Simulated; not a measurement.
# How long does CCSD(T) take for C2H6BrNSi?

C2H6BrNSi (SMILES N=C[SiH2]CBr) has 11 atoms, and is taken here as neutral and with spin multiplicity 1. A run at the CCSD(T)/def2-TZVPP level (267 basis functions) took 5.7 min, on 4 threads of an Arm Neoverse V1. Every run below took under ten minutes.

Neighbour distances include: C–Br 1.95 Å, Si–C 1.87 to 1.89 Å, C–N 1.27 Å, Si–H 1.48 to 1.49 Å. Single points, run with an electronic-structure code. Each one ran with 4 threads of an Arm Neoverse V1.

| Method | Basis | Energy (hartree) | Correlation energy (hartree) | HOMO–LUMO gap (eV) | Dipole (D) | Wall time | Notes |
| --- | --- | --- | --- | --- | --- | --- | --- |
| PBE-D4 | def2-TZVPP (267 functions) | −2997.55744 | – | 3.88 | 1.96 | 3.5 s | also forces |
| r²SCAN-D4 | def2-TZVPP (267 functions) | −2998.13969 | – | 4.36 | 2.09 | 6.5 s | also forces |
| PBE0-D4 | def2-TZVPP (267 functions) | −2997.68568 | – | 6.39 | – | 4.7 s |  |
| ωB97M-V | def2-TZVPP (267 functions) | −2998.03418 | – | 10.86 | 2.10 | 18 s | also forces |
| ωB97X-V | def2-TZVPP (267 functions) | −2997.93980 | – | 11.11 | – | 12 s |  |
| B2PLYP | def2-TZVPP (267 functions) | −2997.63993 | – | – | – | 9.0 s | 17 frozen orbitals |
| MP2 | def2-QZVPP (510 functions) | −2996.42809 | −1.29542 | – | – | 44 s | 17 frozen orbitals |
| CCSD(T) | def2-TZVPP (267 functions) | −2996.08545 | −1.01720 | – | – | 5.7 min | 17 frozen orbitals |

With matching settings and hardware, r²SCAN-D4/def2-TZVPP took about 1.9 times as long as PBE-D4/def2-TZVPP, and ωB97M-V/def2-TZVPP about 5.1 times. No ratio to PBE-D4/def2-TZVPP is drawn for the other higher levels, since the runs differ in settings.

The CCSD(T)/def2-TZVPP run was launched with `dft run in.yaml --threads 4 --pin off --events-out ev --progress --plain --max-ram 10444MiB`.

Each time is the wall time of a single run on a host shared with other jobs, which makes it rough. The program was a development build of December 2026, and later builds may differ in speed. Unless noted, its times include a search for a lower state from other starts. Results belong to these settings; their convergence is not shown here.
